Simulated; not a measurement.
C4H6O at 11 levels of theory: results, times and hardware

C4H6O (SMILES C=CC1CO1) has 11 atoms, and is taken here as neutral and with spin multiplicity 1. A run at the CCSD(T)/def2-TZVPP level (239 basis functions) needed 52 s, on 4 threads of an Intel Xeon Platinum 8488C (Sapphire Rapids). Every run below took under a minute.

Neighbour distances: C–O 1.41 to 1.42 Å, C–C 1.33 to 1.48 Å, C–H 1.08 to 1.09 Å. Single points, computed with an electronic-structure code. Hardware for each run: 4 threads of an Intel Xeon Platinum 8488C (Sapphire Rapids).

Method     Basis                       Energy (hartree)  Correlation energy (hartree)  HOMO–LUMO gap (eV)  Dipole (D)  Wall time  Notes
LDA        def2-TZVPP (239 functions)  −229.28250        –                             5.10                –           0.80 s
BLYP-D4    def2-TZVPP (239 functions)  −231.20821        –                             5.18                –           1.2 s
B97M-V     def2-TZVPP (239 functions)  −231.26238        –                             5.75                –           5.5 s
r²SCAN-D4  def2-TZVPP (239 functions)  −231.14685        –                             5.64                1.71        2.6 s      also forces
HSE06-D4   def2-TZVPP (239 functions)  −231.00006        –                             6.64                –           2.0 s
PBE0-D4    def2-TZVPP (239 functions)  −231.01318        –                             7.43                –           1.4 s
ωB97X-V    def2-TZVPP (239 functions)  −231.20888        –                             12.01               –           3.5 s
PBE-QIDH   def2-TZVPP (239 functions)  −230.96969        –                             –                   –           3.1 s      5 frozen orbitals
MP2        def2-QZVPP (465 functions)  −230.80219        −0.94703                      –                   –           15 s       5 frozen orbitals
RPA@PBE    def2-TZVPP (239 functions)  −231.22130        −1.42646                      –                   –           2.9 s      5 frozen orbitals
CCSD(T)    def2-TZVPP (239 functions)  −230.80368        −0.95892                      –                   –           52 s       5 frozen orbitals

With matching settings and hardware, PBE-QIDH/def2-TZVPP took about 2.4 times as long as BLYP-D4/def2-TZVPP, RPA@PBE/def2-TZVPP about 2.3 times and CCSD(T)/def2-TZVPP about 42 times. No ratio to BLYP-D4/def2-TZVPP is drawn for r²SCAN-D4/def2-TZVPP or MP2/def2-QZVPP, since the runs differ in settings.

The CCSD(T)/def2-TZVPP run was launched with:
    dft run in.yaml --threads 4 --pin off --events-out ev --progress --plain --max-ram 10444MiB

Times are wall-clock times, each measured once on a shared host, where other jobs can slow it. The program was a development build of December 2026, and later builds may differ in speed. Unless noted, its times include a search for a lower state from other starts. Results belong to these settings; their convergence is not shown here.
